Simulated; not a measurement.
# The cost of calculations on V5

V5 has 5 atoms, and is taken here as neutral and with spin multiplicity 2. A run at the MP2/def2-TZVP level (225 basis functions) took 96 s, on 4 threads of an Intel Xeon Platinum 8259CL (Cascade Lake), building on an earlier run. Every run below took under five minutes.

Neighbour distances: V–V 1.73 to 3.74 Å. Single points, run with an electronic-structure code. Settings: def2-TZVP (225 functions); unrestricted; no search from other starts; started from an earlier run. Each run used 4 threads of an Intel Xeon Platinum 8259CL (Cascade Lake).

| Method | Energy (hartree) | Correlation energy (hartree) | Dipole (D) | Wall time | Notes |
| --- | --- | --- | --- | --- | --- |
| PBE-D4 | −4718.79697 | – | 0.69 | 26 s | also forces |
| r²SCAN-D4 | −4719.65623 | – | – | 1.9 min |  |
| B3LYP-D4 | −4719.79507 | – | – | 83 s |  |
| PBE0-D4 | −4718.62388 | – | – | 63 s |  |
| r²SCANh-D4 | −4719.51160 | – | – | 81 s |  |
| MP2 | −4715.75375 | −2.00394 | – | 96 s | 25 frozen orbitals |

No ratio to PBE-D4 is drawn for the higher levels, since the runs differ in settings. ⟨S²⟩ of the unrestricted determinant reaches 8.73, against 0.75 for a pure spin state.

The MP2 run was launched with `dft run in.yaml --threads 4 --pin off --events-out ev --progress --plain --max-ram 8704MiB`.

Each time is the wall time of a single run on a host shared with other jobs, which makes it rough. The times of the program are those of a development build of December 2026. Results belong to these settings; their convergence is not shown here.
